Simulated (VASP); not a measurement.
# What PBE and r²SCAN cost for Zr3W4Se

The system is a crystal of composition Zr3W4Se. A run at the r²SCAN level (8 atoms, 8×8×4 k mesh) took 21 min in VASP, with 1 MPI rank on an AMD EPYC (Zen 5).

Cell: 8 atoms, space group P4mm, edges of 3.863, 3.863 and 9.887 Å, angles of 90°, 18.44 Å³ per atom. Single points with forces and stress, run with VASP 6.6.1. Settings: an 8×8×4 k mesh; no spin polarisation.
- PBE (plane waves to 520 eV with PAW (Se, W_sv, Zr_sv)): 6.9 min with 1 MPI rank on an Intel Xeon 6975P-C (Granite Rapids); no gap, pressure 0.2 GPa, largest force 0.017 eV/Å
- r²SCAN (plane waves to 550 eV with PAW (Se, W_sv, Zr_sv)): 21 min with 1 MPI rank on an AMD EPYC (Zen 5); no gap, pressure −1.6 GPa, largest force 0.115 eV/Å

No cost ratio is given, since the runs differ in hardware and settings. The time of r²SCAN includes a first step with PBE, which took 5.9 min. A busy host probably lengthened the run of PBE.

Each step of the r²SCAN run was launched with `mpirun -np 1 vasp_std > vasp.out`.

Each time is the wall time of a single run on a shared host, where other jobs can slow it. The results hold for the settings shown, and need not be converged.
